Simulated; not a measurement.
# What PBE and CCSD(T) cost for Si7F2

Si7F2 has 9 atoms, and is taken here as neutral and with spin multiplicity 1. A run at the CCSD(T)/def2-SVP level (154 basis functions) took 23 s, on 4 threads of an AMD EPYC 7B13 (Zen 3), building on an earlier run.

Neighbour distances: Si–Si 2.28 to 2.58 Å, Si–F 1.65 Å. Single points, run with an electronic-structure code. Settings: no search from other starts; started from an earlier run. Each run used 4 threads of an AMD EPYC 7B13 (Zen 3).

| Method | Basis | Energy (hartree) | Correlation energy (hartree) | HOMO–LUMO gap (eV) | Dipole (D) | Wall time | Notes |
| --- | --- | --- | --- | --- | --- | --- | --- |
| BLYP-D4 | def2-TZVP (321 functions) | −2226.35148 | – | 1.60 | – | 5.5 s |  |
| PBE-D4 | def2-TZVP (321 functions) | −2225.15727 | – | 1.64 | 0.11 | 6.5 s | also forces |
| r²SCAN-D4 | def2-TZVP (321 functions) | −2226.05572 | – | 1.79 | – | 10 s |  |
| PBE0-D4 | def2-TZVP (321 functions) | −2225.29034 | – | 2.85 | – | 14 s |  |
| ωB97M-V | def2-TZVP (321 functions) | −2226.10457 | – | 6.04 | – | 24 s |  |
| CCSD(T) | def2-SVP (154 functions) | −2221.60425 | −1.14687 | – | – | 23 s | 37 frozen orbitals |

No ratio to PBE-D4/def2-TZVP is drawn for the higher levels, since the runs differ in settings.

The CCSD(T)/def2-SVP run was launched with `dft run in.yaml --threads 4 --pin off --events-out ev --progress --plain --max-ram 4787MiB`.

Each time is the wall time of a single run on a host shared with other jobs, which makes it rough. The program was a development build of December 2026, and later builds may differ in speed. The results hold for the settings shown, and need not be converged.
